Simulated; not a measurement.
Timings for C2H3CuFN: PBE, PBE0 and more

C2H3CuFN has 8 atoms, and is taken here with a charge of −1 and with spin multiplicity 2. A run at the PBE0-D4/def2-TZVPD level (226 basis functions) needed 16 s, on 4 threads of an Arm Neoverse V2, building on an earlier run.

Neighbour distances include: Cu–F 1.75 Å, Cu–N 1.79 Å, C–N 1.17 Å, C–C 1.45 Å. Single points, computed with an electronic-structure code. Settings: def2-TZVPD (226 functions); unrestricted; no search from other starts; started from an earlier run. Hardware for each run: 4 threads of an Arm Neoverse V2.

Method     Energy (hartree)  Wall time
PBE-D4     −1872.78371       12 s
r²SCAN-D4  −1873.14347       28 s
PBE0-D4    −1872.76799       16 s

No ratio to PBE-D4 is drawn for r²SCAN-D4 or PBE0-D4, because of a start from an earlier run. The highest filled level lies above zero in at least one run, where the extra charge is then held only by the finite basis.

The PBE0-D4 run was launched with:
    dft run in.yaml --threads 4 --pin off --events-out ev --progress --plain --max-ram 3916MiB

Each time is the wall time of a single run on a host shared with other jobs, which makes it rough. The program was a development build of December 2026, and later builds may differ in speed. The results hold for the settings shown, and need not be converged.
